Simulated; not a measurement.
# The cost of calculations on C7H5Cl3O2RuSn

C7H5Cl3O2RuSn has 19 atoms, and is taken here as neutral and with spin multiplicity 3, which need not be its ground state. A run at the MP2/def2-SVP level (262 basis functions) took 38 s, on 4 threads of an Arm Neoverse V1, building on an earlier run. Every run below took under a minute.

Neighbour distances include: Ru–Sn 3.10 Å, Sn–Cl 2.43 to 2.46 Å, Ru–C 1.89 to 2.31 Å, C–O 1.16 Å. Single points, run with an electronic-structure code. Settings: def2-SVP (262 functions); unrestricted; no search from other starts; core potential; started from an earlier run. Each one ran with 4 threads of an Arm Neoverse V1.

| Method | Energy (hartree) | Correlation energy (hartree) | Wall time | Notes |
| --- | --- | --- | --- | --- |
| PBE-D4 | −2108.48177 | – | 18 s |  |
| r²SCAN-D4 | −2109.29059 | – | 42 s |  |
| PBE0-D4 | −2108.54517 | – | 31 s |  |
| MP2 | −2105.28936 | −2.24782 | 38 s | 28 frozen orbitals |

No ratio to PBE-D4 is drawn for r²SCAN-D4, PBE0-D4 or MP2, because of a start from an earlier run.

The MP2 run was launched with `dft run in.yaml --threads 4 --pin off --events-out ev --progress --plain --max-ram 6963MiB`.

Times are wall-clock times, each measured once on a host shared with other jobs, which makes it rough. The program was a development build of December 2026, and later builds may differ in speed. The results hold for the settings shown, and need not be converged.
